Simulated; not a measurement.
# LiAlF2 at 6 levels of theory: results, times and hardware

LiAlF2 has 4 atoms, and is taken here as neutral and with spin multiplicity 1. A run at the CCSD(T)/def2-TZVPP level (123 basis functions) took 3.9 s, on 2 threads of an Arm Neoverse V2. Every run below took under ten seconds.

Neighbour distances: Al–F 1.67 Å, Li–Al 2.60 Å. The geometry need not be a minimum. Single points, computed with an electronic-structure code. Settings: def2-TZVPP (123 functions). Each run used 2 threads of an Arm Neoverse V2.

| Method | Energy (hartree) | Correlation energy (hartree) | HOMO–LUMO gap (eV) | Wall time | Notes |
| --- | --- | --- | --- | --- | --- |
| PBE-D4 | −449.54093 | – | – | 1.1 s |  |
| r²SCAN-D4 | −449.77369 | – | – | 2.2 s |  |
| B3LYP-D4 | −449.92252 | – | – | 1.3 s |  |
| PBE0-D4 | −449.56395 | – | 4.31 | 1.2 s |  |
| ωB97M-V | −449.82092 | – | – | 4.5 s |  |
| CCSD(T) | −449.14200 | −0.64100 | – | 3.9 s | 7 frozen orbitals |

At the same numerical settings on the same kind of machine, r²SCAN-D4 took about 2.1 times as long as PBE-D4, ωB97M-V about 4.3 times and CCSD(T) about 3.7 times.

The CCSD(T) run was launched with `dft run in.yaml --threads 2 --pin off --events-out ev --progress --plain --max-ram 4352MiB`.

Each time is the wall time of a single run on a shared host, where other jobs can slow it. The program was a development build of December 2026, and later builds may differ in speed. Unless noted, its times include a search for a lower state from other starts. Results belong to these settings; their convergence is not shown here.
